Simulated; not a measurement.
Timings for B2SiH5F: r²SCAN and PBE0

B2SiH5F (SMILES F[B+][BH2-][SiH3]) has 9 atoms, and is taken here as neutral and with spin multiplicity 3, which need not be its ground state. A run at the PBE0/def2-TZVPD level (202 basis functions) finished in 36 s, on 2 threads of an Arm Neoverse V1. Every run below took under a minute.

Neighbour distances include: B–Si 2.06 Å, B–F 1.26 Å, B–B 1.56 Å, Si–H 1.49 Å. Single point, run with an electronic-structure code. Settings: def2-TZVPD (202 functions); unrestricted. PBE0 took 36 s on 2 threads of an Arm Neoverse V1. Result: energy −441.65303 hartree.

Another geometry was used too. Neighbour distances include: B–Si 2.09 Å, B–F 1.28 Å, B–B 1.53 Å, Si–H 1.47 Å. Single point, computed with an electronic-structure code. Settings: def2-SVP (85 functions); unrestricted; no search from other starts. r²SCAN-D4 took 2.6 s on 2 threads of an Arm Neoverse V1. Result: energy −441.56673 hartree.

The PBE0/def2-TZVPD run was launched with:
    dft run input.yaml --threads 2 --pin off --max-ram 4350MiB --events-out events.jsonl --progress --plain --runs-dir runs

Each time is the wall time of a single run on a shared host, where other jobs can slow it. The times of the program are those of a development build of December 2026. Unless noted, its times include a search for a lower state from other starts. Results belong to these settings; their convergence is not shown here.
